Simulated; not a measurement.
# The cost of calculations on Cr3N3

Cr3N3 has 6 atoms, and is taken here with a charge of −1 and with spin multiplicity 3, which need not be its ground state. A run at the PBE0-D4/def2-TZVPD level (255 basis functions) needed 89 s, on 4 threads of an Intel Xeon Platinum 8581C (Emerald Rapids). Every run below took under five minutes.

Neighbour distances: Cr–Cr 2.57 to 2.69 Å, Cr–N 1.71 to 2.16 Å, N–N 1.20 Å. Single points, run with an electronic-structure code. Settings: def2-TZVPD (255 functions); unrestricted; no search from other starts. Each run used 4 threads of an Intel Xeon Platinum 8581C (Emerald Rapids).
- PBE-D4 (started from an earlier run): 43 s; energy −3296.93245 hartree
- r²SCAN-D4 (started from an earlier run): 92 s; energy −3297.60616 hartree
- PBE0-D4: 89 s; energy −3296.85407 hartree

No ratio to PBE-D4 is drawn for r²SCAN-D4 or PBE0-D4, because of different settings or a start from an earlier run. The highest filled level lies above zero in at least one run, where the extra charge is then held only by the finite basis. ⟨S²⟩ of the unrestricted determinant reaches 7.26, against 2.00 for a pure spin state.

The PBE0-D4 run was launched with `dft run in.yaml --threads 4 --pin off --events-out ev --progress --plain --max-ram 4787MiB`.

Each time is the wall time of a single run on a shared host, where other jobs can slow it. The times of the program are those of a development build of December 2026. Results belong to these settings; their convergence is not shown here.
